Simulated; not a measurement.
# How long does CCSD(T) take for HgO2?

HgO2 has 3 atoms, and is taken here with a charge of −1 and with spin multiplicity 4, which need not be its ground state. A run at the CCSD(T)/def2-TZVPPD level (142 basis functions) needed 25 s, on 4 threads of an Arm Neoverse V1, building on an earlier run. Every run below took under a minute.

Neighbour distances: Hg–O 2.27 Å. Single points, run with an electronic-structure code. Settings: unrestricted; no search from other starts; core potential; started from an earlier run. Hardware for each run: 4 threads of an Arm Neoverse V1.

| Method | Basis | Energy (hartree) | Correlation energy (hartree) | Wall time | Notes |
| --- | --- | --- | --- | --- | --- |
| PBE-D4 | def2-TZVPD (126 functions) | −303.74706 | – | 3.2 s |  |
| revPBE-D4 | def2-TZVPD (126 functions) | −303.90630 | – | 3.2 s |  |
| r²SCAN-D4 | def2-TZVPD (126 functions) | −303.85914 | – | 9.5 s |  |
| HF | def2-TZVPD (126 functions) | −302.19819 | – | 2.0 s |  |
| B3LYP-D4 | def2-TZVPD (126 functions) | −303.92198 | – | 4.4 s |  |
| CAM-B3LYP-D4 | def2-TZVPD (126 functions) | −303.77271 | – | 5.5 s |  |
| ωB97X-V | def2-TZVPD (126 functions) | −303.75954 | – | 24 s |  |
| MP2 | def2-TZVPD (126 functions) | −303.03740 | −0.83921 | 1.7 s | 2 frozen orbitals |
| RPA@PBE | def2-TZVPD (126 functions) | −303.37785 | −1.27478 | 5.0 s | 2 frozen orbitals |
| CCSD(T) | def2-TZVPPD (142 functions) | −303.26089 | −1.06195 | 25 s | 2 frozen orbitals |

No ratio to PBE-D4/def2-TZVPD is drawn for the higher levels, because of different settings or a start from an earlier run. The highest filled level lies above zero in at least one run, where the extra charge is then held only by the finite basis.

The CCSD(T)/def2-TZVPPD run was launched with `dft run in.yaml --threads 4 --pin off --events-out ev --progress --plain --max-ram 3916MiB`.

Each time is the wall time of a single run on a host shared with other jobs, which makes it rough. The program was a development build of December 2026, and later builds may differ in speed. The results hold for the settings shown, and need not be converged.
